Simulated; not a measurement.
In5P4Cl3: results and run times by method

In5P4Cl3 has 12 atoms, and is taken here with a charge of +1 and with spin multiplicity 2. A run at the PBE0-D4/def2-TZVP level (509 basis functions) took 14 s, on one NVIDIA H100 GPU and 2 threads of an AMD EPYC 7R13 (Zen 3).

Neighbour distances: In–In 3.25 to 3.46 Å, In–Cl 2.37 to 2.39 Å, In–P 2.37 to 2.65 Å. Single points, run with an electronic-structure code. Settings: def2-TZVP (509 functions); unrestricted; no search from other starts; density fitting; core potential. Each one ran with one NVIDIA H100 GPU and 2 threads of an AMD EPYC 7R13 (Zen 3).

Method     Energy (hartree)  Wall time  Notes
PBE-D4     −3695.74086       6.5 s      started from an earlier run
revPBE-D4  −3696.66294       7.0 s      started from an earlier run
PBE0-D4    −3695.92507       14 s

No ratio to PBE-D4 is drawn for PBE0-D4, since the runs differ in settings.

The PBE0-D4 run was launched with:
    dft run in.yaml --threads 2 --pin off --events-out ev --progress --plain --max-ram 22528MiB --backend cuda --devices 0, --max-vram 18GiB

Each time is the wall time of a single run on a host shared with other jobs, which makes it rough. Other jobs may have used the GPU too. The times of the program are those of a development build of December 2026. Results belong to these settings; their convergence is not shown here.
